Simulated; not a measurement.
# C2H5AlBNO at 11 levels of theory: results, times and hardware

C2H5AlBNO (SMILES C=[N][Al]1[O][B]1C) has 11 atoms, and is taken here as neutral and with spin multiplicity 1. A run at the CCSD(T)/def2-TZVPP level (267 basis functions) needed 3.4 min, on 4 threads of an Arm Neoverse V2. Every run below took under five minutes.

Neighbour distances include: Al–O 1.83 Å, Al–N 1.74 Å, Al–B 2.03 Å, C–N 1.24 Å. Single points, run with an electronic-structure code. Hardware for each run: 4 threads of an Arm Neoverse V2.

| Method | Basis | Energy (hartree) | Correlation energy (hartree) | HOMO–LUMO gap (eV) | Dipole (D) | Wall time | Notes |
| --- | --- | --- | --- | --- | --- | --- | --- |
| LDA | def2-TZVPP (267 functions) | −473.57735 | – | 2.39 | – | 1.4 s |  |
| revPBE-D4 | def2-TZVPP (267 functions) | −476.52264 | – | 2.52 | – | 2.3 s |  |
| B97M-V | def2-TZVPP (267 functions) | −476.54796 | – | 2.96 | – | 11 s |  |
| r²SCAN-D4 | def2-TZVPP (267 functions) | −476.46620 | – | 2.80 | 1.05 | 5.5 s | also forces |
| HSE06-D4 | def2-TZVPP (267 functions) | −476.21582 | – | 3.63 | – | 3.5 s |  |
| LC-ωPBE | def2-TZVPP (267 functions) | −476.36738 | – | 8.98 | – | 2.9 s |  |
| PBE0-D4 | def2-TZVPP (267 functions) | −476.23446 | – | 4.40 | – | 3.2 s |  |
| B2PLYP | def2-TZVPP (267 functions) | −476.32098 | – | – | – | 6.5 s | 10 frozen orbitals |
| MP2 | def2-QZVPP (505 functions) | −475.71326 | −0.99155 | – | – | 28 s | 10 frozen orbitals |
| RPA@PBE | def2-TZVPP (267 functions) | −476.14016 | −1.50500 | – | – | 8.0 s | 10 frozen orbitals |
| CCSD(T) | def2-TZVPP (267 functions) | −475.70727 | −1.00353 | – | – | 3.4 min | 10 frozen orbitals |

With matching settings and hardware, B2PLYP/def2-TZVPP took about 4.7 times as long as LDA/def2-TZVPP, RPA@PBE/def2-TZVPP about 5.7 times and CCSD(T)/def2-TZVPP about 150 times. No ratio to LDA/def2-TZVPP is drawn for r²SCAN-D4/def2-TZVPP or MP2/def2-QZVPP, since the runs differ in settings.

The CCSD(T)/def2-TZVPP run was launched with `dft run in.yaml --threads 4 --pin off --events-out ev --progress --plain --max-ram 10444MiB`.

Each time is the wall time of a single run on a host shared with other jobs, which makes it rough. The program was a development build of December 2026, and later builds may differ in speed. Unless noted, its times include a search for a lower state from other starts. The results hold for the settings shown, and need not be converged.
